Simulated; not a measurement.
# What LDA and CCSD(T) cost for CH6FNSi

CH6FNSi (SMILES N[SiH2]CF) has 10 atoms, and is taken here as neutral and with spin multiplicity 1. A run at the CCSD(T)/def2-TZVPP level (219 basis functions) finished in 1.7 min, on 2 threads of an Arm Neoverse V2. Every run below took under five minutes.

Neighbour distances include: Si–N 1.72 Å, Si–C 1.89 Å, C–F 1.40 Å, Si–H 1.49 Å. Single points, run with an electronic-structure code. Hardware for each run: 2 threads of an Arm Neoverse V2.

| Method | Basis | Energy (hartree) | Correlation energy (hartree) | HOMO–LUMO gap (eV) | Dipole (D) | Wall time | Notes |
| --- | --- | --- | --- | --- | --- | --- | --- |
| LDA | def2-TZVPP (219 functions) | −483.26700 | – | 5.44 | – | 1.3 s |  |
| BLYP-D4 | def2-TZVPP (219 functions) | −485.87188 | – | 5.50 | – | 2.2 s |  |
| B97M-V | def2-TZVPP (219 functions) | −485.79235 | – | 6.17 | – | 12 s |  |
| r²SCAN-D4 | def2-TZVPP (219 functions) | −485.78963 | – | 6.34 | 1.31 | 5.5 s | also forces |
| HSE06-D4 | def2-TZVPP (219 functions) | −485.56895 | – | 7.06 | – | 3.2 s |  |
| PBE0-D4 | def2-TZVPP (219 functions) | −485.58548 | – | 7.84 | – | 2.9 s |  |
| r²SCAN0-D4 | def2-TZVPP (219 functions) | −485.76259 | – | 8.38 | – | 5.0 s |  |
| PBE-QIDH | def2-TZVPP (219 functions) | −485.47203 | – | – | – | 6.0 s | 8 frozen orbitals |
| MP2 | def2-QZVPP (421 functions) | −485.13824 | −0.82326 | – | – | 22 s | 8 frozen orbitals |
| RPA@PBE | def2-TZVPP (219 functions) | −485.49907 | −1.25230 | – | – | 6.0 s | 8 frozen orbitals |
| CCSD(T) | def2-TZVPP (219 functions) | −485.12301 | −0.82652 | – | – | 1.7 min | 8 frozen orbitals |

On like hardware and at like settings, PBE-QIDH/def2-TZVPP took about 4.6 times as long as LDA/def2-TZVPP, RPA@PBE/def2-TZVPP about 4.6 times and CCSD(T)/def2-TZVPP about 78 times. No ratio to LDA/def2-TZVPP is drawn for r²SCAN-D4/def2-TZVPP or MP2/def2-QZVPP, since the runs differ in settings.

The CCSD(T)/def2-TZVPP run was launched with `dft run in.yaml --threads 2 --pin off --events-out ev --progress --plain --max-ram 4352MiB`.

Each time is the wall time of a single run on a shared host, where other jobs can slow it. The times of the program are those of a development build of December 2026. Unless noted, its times include a search for a lower state from other starts. The results hold for the settings shown, and need not be converged.
